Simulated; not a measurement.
# BaY at 3 levels of theory: results, times and hardware

The system is a crystal of composition BaY. A run at the r²SCAN level (2 atoms, 6×6×6 k mesh) finished in 5.7 s, on 2 threads of an Arm Neoverse V2. Every run below took under ten seconds.

Cell: 2 atoms, space group Pm-3m, edges of 4.420 Å, angles of 90°, 43.19 Å³ per atom. Single points with forces, stress and bands on a path, run with an electronic-structure code. Settings: a 6×6×6 k mesh; no spin polarisation. Each one ran with 2 threads of an Arm Neoverse V2.

| Method | Basis | Gap (eV) | Pressure (GPa) | Wall time | Notes |
| --- | --- | --- | --- | --- | --- |
| PBE | PAW, 420 eV | none | −0.1 | 2.1 s |  |
| RPBE | PAW, 420 eV | none | 0.9 | 2.1 s |  |
| r²SCAN | PAW, 500 eV | none | 0.1 | 5.7 s | also fields on a grid |

No ratio to PBE is drawn for r²SCAN, since the runs differ in settings.

The r²SCAN run was launched with `dft run input.yaml --threads 2 --pin off --max-ram 5632MiB --backend cpu --events-out ev --progress --plain --runs-dir out`.

Each time is the wall time of a single run on a shared host, where other jobs can slow it. The program was a development build of December 2026, and later builds may differ in speed. The results hold for the settings shown, and need not be converged.
